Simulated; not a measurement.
# What PBE and CCSD(T) cost for Pb3F6

Pb3F6 has 9 atoms, and is taken here as neutral and with spin multiplicity 1. A run at the CCSD(T)/def2-SVP level (162 basis functions) needed 37 s, on 4 threads of an Intel Xeon 6975P-C (Granite Rapids), building on an earlier run.

Neighbour distances: Pb–Pb 3.63 Å, Pb–F 2.09 to 2.42 Å. Single points, run with an electronic-structure code. Settings: no search from other starts; core potential; started from an earlier run. Hardware for each run: 4 threads of an Intel Xeon 6975P-C (Granite Rapids).
- PBE-D4 (def2-TZVP, 336 functions; also forces): 3.5 s; energy −1177.87569 hartree, HOMO–LUMO gap 3.90 eV, dipole 6.99 D
- r²SCAN-D4 (def2-TZVP, 336 functions): 4.7 s; energy −1178.36177 hartree, HOMO–LUMO gap 4.48 eV
- PBE0-D4 (def2-TZVP, 336 functions): 7.0 s; energy −1177.74276 hartree, HOMO–LUMO gap 5.95 eV
- ωB97M-V (def2-TZVP, 336 functions): 14 s; energy −1177.96203 hartree, HOMO–LUMO gap 9.73 eV
- B2PLYP (def2-TZVP, 336 functions; 18 frozen orbitals): 13 s; energy −1177.33197 hartree
- CCSD(T) (def2-SVP, 162 functions; 18 frozen orbitals): 37 s; energy −1173.40414 hartree, correlation energy −1.46158 hartree

No ratio to PBE-D4/def2-TZVP is drawn for the higher levels, since the runs differ in settings.

The CCSD(T)/def2-SVP run was launched with `dft run in.yaml --threads 4 --pin off --events-out ev --progress --plain --max-ram 8704MiB`.

Each time is the wall time of a single run on a host shared with other jobs, which makes it rough. The program was a development build of December 2026, and later builds may differ in speed. The results hold for the settings shown, and need not be converged.
